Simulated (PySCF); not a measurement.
# What PBE and PBE0 cost for C2H3O

C2H3O (SMILES C#C[OH2+]) has 6 atoms, and is taken here with a charge of +1 and with spin multiplicity 1. A run at the PBE0-D3(BJ)/aug-cc-pVTZ level (207 basis functions) finished in 3.6 s in PySCF, on 1 thread of an Intel Xeon Platinum 8375C (Ice Lake). Every run below took under ten seconds.

Neighbour distances: C–O 1.35 Å, C–C 1.20 Å, O–H 0.99 Å, C–H 1.08 Å. Single points, computed with PySCF 2.14.0 (with in-house routines). Settings: density fitting. Hardware for each run: 1 thread of an Intel Xeon Platinum 8375C (Ice Lake).

| Method | Basis | Energy (hartree) | HOMO–LUMO gap (eV) | Wall time |
| --- | --- | --- | --- | --- |
| OPBE | def2-TZVP (111 functions) | −152.77903 | 5.00 | 3.2 s |
| PBE-D3(BJ) | def2-TZVP (111 functions) | −152.67249 | 4.90 | 3.7 s |
| r²SCAN-D3(BJ) | def2-TZVP (111 functions) | −152.76106 | 5.84 | 4.8 s |
| HF | def2-TZVP (111 functions) | −151.98009 | 13.39 | 0.44 s |
| B3LYP-D3(BJ) | def2-TZVP (111 functions) | −152.85740 | 6.59 | 1.5 s |
| PBE0-D3(BJ) | def2-TZVP (111 functions) | −152.67436 | 7.29 | 1.4 s |
| PBE0-D3(BJ) | aug-cc-pVTZ (207 functions) | −152.67286 | 7.21 | 3.6 s |
| ωB97X-D3(BJ) | def2-TZVP (111 functions) | −152.89306 | 11.89 | 1.5 s |

No ratio to PBE-D3(BJ)/def2-TZVP is drawn for the higher levels, because of different settings or a very short run.

Times are wall-clock times, each measured once on a host shared with other jobs, which makes it rough. The results hold for the settings shown, and need not be converged.
